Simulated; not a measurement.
# Si2OClF2: results and run times by method

Si2OClF2 (SMILES [O][Si](F)(F)[Si]Cl) has 6 atoms, and is taken here as neutral and with spin multiplicity 2. A run at the r²SCAN-D4/def2-SVP level (96 basis functions) finished in 3.3 s, on 2 threads of an Intel Xeon Platinum 8488C (Sapphire Rapids).

Neighbour distances: Si–Cl 2.00 Å, Si–Si 2.41 Å, Si–F 1.60 to 1.61 Å, Si–O 1.51 Å. Single points, run with an electronic-structure code. Settings: unrestricted. Each run used 2 threads of an Intel Xeon Platinum 8488C (Sapphire Rapids).

| Method | Basis | Energy (hartree) | Wall time | Notes |
| --- | --- | --- | --- | --- |
| r²SCAN-D4 | def2-SVP (96 functions) | −1313.45639 | 3.3 s | no search from other starts |
| HF | STO-3G (42 functions) | −1295.68890 | 2.5 s |  |

No cost ratio is given, since the runs differ in settings. ⟨S²⟩ of the unrestricted determinant reaches 1.01, against 0.75 for a pure spin state.

The r²SCAN-D4/def2-SVP run was launched with `dft run input.yaml --threads 2 --pin off --max-ram 4350MiB --events-out events.jsonl --progress --plain --runs-dir runs`.

Each time is the wall time of a single run on a shared host, where other jobs can slow it. The program was a development build of December 2026, and later builds may differ in speed. Unless noted, its times include a search for a lower state from other starts. The results hold for the settings shown, and need not be converged.
